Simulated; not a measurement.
# Timings for MgF2: PBE and HSE06

The system is a periodic cell of composition MgF2. A run at the HSE06 level (72 atoms, 1×1×1 k mesh) took 30 s, on one NVIDIA GB300 GPU and 8 threads of an Arm Neoverse V2. Every run below took under a minute.

Cell: 72 atoms, space group P1, edges of 9.277, 9.277 and 9.187 Å, angles of 90°, 10.98 Å³ per atom. Single points with forces, populations and analysis of states, computed with an electronic-structure code. Settings: plane waves to 420 eV with PAW; a 1×1×1 k mesh; no spin polarisation. Hardware for each run: one NVIDIA GB300 GPU and 8 threads of an Arm Neoverse V2.

| Method | Gap (eV) | Largest force (eV/Å) | Wall time |
| --- | --- | --- | --- |
| PBE | 5.51 | 6.486 | 5.3 s |
| HSE06 | 7.71 | 6.444 | 30 s |

No cost ratio is given, because of a GPU on a shared host. From PBE to HSE06 the gap goes from 5.51 to 7.71 eV. The forces show that the atoms are well away from equilibrium.

The HSE06 run was launched with `dft run in.yaml --threads 8 --pin off --max-ram 118750MiB --runs-dir r --events-out ev --progress --plain --backend cuda --devices 0,`.

Times are wall-clock times, each measured once on a shared host, where other jobs can slow it. Other jobs may have used the GPU too. The times of the program are those of a development build of December 2026. Gaps are read on the k mesh, which can miss the band edges. The results hold for the settings shown, and need not be converged.
